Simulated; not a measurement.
# Timings for CdGa107P108: PBEsol and HSE06

The system is a supercell of composition CdGa107P108 with a charge of −1 per cell. A run at the HSE06 level (216 atoms, 1×1×1 shifted k mesh) took 9.6 min, on one NVIDIA GB200 GPU and 8 threads of an Arm Neoverse V2. Every run below took under ten minutes.

Cell: 216 atoms, edges of 16.315 Å, angles of 90°, 20.11 Å³ per atom. Single point with forces, populations and analysis of states, run with an electronic-structure code. Settings: plane waves to 420 eV with PAW; a 1×1×1 shifted k mesh; no spin polarisation; symmetry off. HSE06 took 9.6 min on one NVIDIA GB200 GPU and 8 threads of an Arm Neoverse V2. Result: gap 2.49 eV, largest force 0.128 eV/Å.

Starting cell: 216 atoms, edges of 16.315 Å, angles of 90°, 20.11 Å³ per atom. Its atoms' positions may differ from those above. Relaxation of the atoms, run with an electronic-structure code. Further output: populations. Settings: plane waves to 420 eV with PAW; a 1×1×1 shifted k mesh; no spin polarisation; symmetry off. PBEsol took 16 s on one NVIDIA GB200 GPU and 8 threads of an Arm Neoverse V2. Result: gap 1.69 eV.

The HSE06 run was launched with `dft run in.yaml --threads 8 --pin off --max-ram 118750MiB --runs-dir r --events-out ev --progress --plain --backend cuda --devices 0, --max-vram 170GiB`.

Times are wall-clock times, each measured once on a shared host, where other jobs can slow it. Other jobs may have used the GPU too. The program was a development build of December 2026, and later builds may differ in speed. Gaps lie between the cell's highest filled and lowest empty level on the k mesh. The results hold for the settings shown, and need not be converged.
